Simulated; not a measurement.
# What r²SCAN and CCSD(T) cost for C4H5FSi

C4H5FSi (SMILES FC=C1C=C[SiH2]1) has 11 atoms, and is taken here as neutral and with spin multiplicity 1. A run at the CCSD(T)/def2-SVP level (113 basis functions) needed 31 s, on 2 threads of an AMD EPYC (Zen 3). Every run below took under a minute.

Neighbour distances include: Si–C 1.88 to 1.89 Å, C–F 1.34 Å, C–C 1.34 to 1.47 Å, Si–H 1.49 Å. Single points, computed with an electronic-structure code. Each run used 2 threads of an AMD EPYC (Zen 3).
- PBE0 (def2-SVPD, 167 functions; also forces): 13 s; energy −544.02575 hartree, HOMO–LUMO gap 5.69 eV, dipole 1.76 D
- MP2 (def2-TZVPP, 267 functions; 10 frozen orbitals): 21 s; energy −543.78179 hartree, correlation energy −0.98988 hartree
- CCSD(T) (def2-SVP, 113 functions; 10 frozen orbitals): 31 s; energy −543.26289 hartree, correlation energy −0.87120 hartree

No ratio to PBE0/def2-SVPD is drawn for MP2/def2-TZVPP or CCSD(T)/def2-SVP, since the runs differ in settings.

Another geometry was used too. Neighbour distances include: Si–C 1.90 to 1.91 Å, C–F 1.35 Å, C–C 1.32 to 1.46 Å, Si–H 1.46 Å. Single point, computed with an electronic-structure code. Settings: def2-SVP (113 functions); no search from other starts. r²SCAN-D4 took 5.4 s on 2 threads of an AMD EPYC (Zen 3). Result: energy −544.24532 hartree.

The CCSD(T)/def2-SVP run was launched with `dft run input.yaml --threads 2 --pin off --max-ram 4350MiB --events-out events.jsonl --progress --plain --runs-dir runs`.

Times are wall-clock times, each measured once on a host shared with other jobs, which makes it rough. The program was a development build of December 2026, and later builds may differ in speed. Unless noted, its times include a search for a lower state from other starts. The results hold for the settings shown, and need not be converged.
